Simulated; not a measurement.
# AlB2NH6 at 2 levels of theory: results, times and hardware

AlB2NH6 (SMILES B[BH][AlH][NH2]) has 10 atoms, and is taken here as neutral and with spin multiplicity 1. A geometry optimisation at the B3LYP-D4/def2-SVP level (90 basis functions) needed 1.9 min, on 1 thread of an Intel Xeon 6975P-C (Granite Rapids). Every run below took under five minutes.

Neighbour distances at the start include: Al–N 1.96 Å, Al–B 2.04 Å, B–B 1.62 Å, Al–H 1.58 Å. Geometry optimisations, computed with an electronic-structure code. Settings: def2-SVP (90 functions).
- PBE-D4: 49 s on 2 threads of an Arm Neoverse V2; energy −350.01242 hartree, dipole 2.55 D
- B3LYP-D4: 1.9 min on 1 thread of an Intel Xeon 6975P-C (Granite Rapids); energy −350.33815 hartree, dipole 2.05 D

No ratio is drawn from the two times, since the runs differ in hardware and settings.

The B3LYP-D4 run was launched with `dft run input.yaml --threads 1 --pin off --max-ram 2048MiB --backend cpu --events-out ev --progress --plain --runs-dir out`.

Each time is the wall time of a single run on a shared host, where other jobs can slow it. The times of the program are those of a development build of December 2026. Unless noted, its times include a search for a lower state from other starts. Results belong to these settings; their convergence is not shown here.
